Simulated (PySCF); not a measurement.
# What ωB97X-D and PBE0 cost for Si4H4Se6

Si4H4Se6 has 14 atoms, and is taken here as neutral and with spin multiplicity 1. An NMR calculation at the PBE0/pcSseg-1 level (362 basis functions) needed 1.9 min in PySCF, on 2 threads of an Intel Xeon 6975P-C (Granite Rapids). Every run below took under five minutes.

Neighbour distances: Si–Se 2.28 to 2.29 Å, Si–H 1.49 Å. NMR calculations, computed with PySCF 2.14.0 (with in-house routines). Settings: pcSseg-1 (362 functions); density fitting. Hardware for each run: 2 threads of an Intel Xeon 6975P-C (Granite Rapids).

| Method | Mean H shielding (ppm) | HOMO–LUMO gap (eV) | Wall time | Notes |
| --- | --- | --- | --- | --- |
| PBE0 | 24.69 | 5.27 | 1.9 min | also field gradients and fields on a grid |
| ωB97X-D | 24.98 | 8.75 | 2.5 min |  |

No cost ratio is given, since the runs differ in settings.

Times are wall-clock times, each measured once on a shared host, where other jobs can slow it. Results belong to these settings; their convergence is not shown here.
